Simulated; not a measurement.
How long does r²SCAN take for NbVB4?

The system is a crystal of composition NbVB4. A run at the r²SCAN level (6 atoms, 12×12×6 k mesh) took 50 s, on 1 thread of an AMD EPYC 9R45 (Zen 5). Every run below took under a minute.

Cell: 6 atoms, space group P6/mmm, edges of 3.058, 3.058 and 6.347 Å, angles of 90°, 90° and 120°, 8.57 Å³ per atom. Single points with forces, stress, bands on a path, DOS, Bader charges, populations and fields on a grid, run with an electronic-structure code. Settings: a 12×12×6 k mesh. Each run used 1 thread of an AMD EPYC 9R45 (Zen 5).

Method  Basis        Gap (eV)  Pressure (GPa)  Largest force (eV/Å)  Wall time  Notes
PBE     PAW, 420 eV  none      0.0             0.000                 31 s       no spin polarisation; started from an earlier run
r²SCAN  PAW, 500 eV  none      −2.3            0.025                 50 s       spin-polarised

No cost ratio is given, since the runs differ in settings.

The r²SCAN run was launched with:
    dft run input.yaml --threads 1 --pin off --max-ram 2560MiB --backend cpu --events-out ev --progress --plain --runs-dir out

Each time is the wall time of a single run on a host shared with other jobs, which makes it rough. The program was a development build of December 2026, and later builds may differ in speed. With spin, its times can include a search for a lower state. Some runs may not have reached the lowest state. The results hold for the settings shown, and need not be converged.
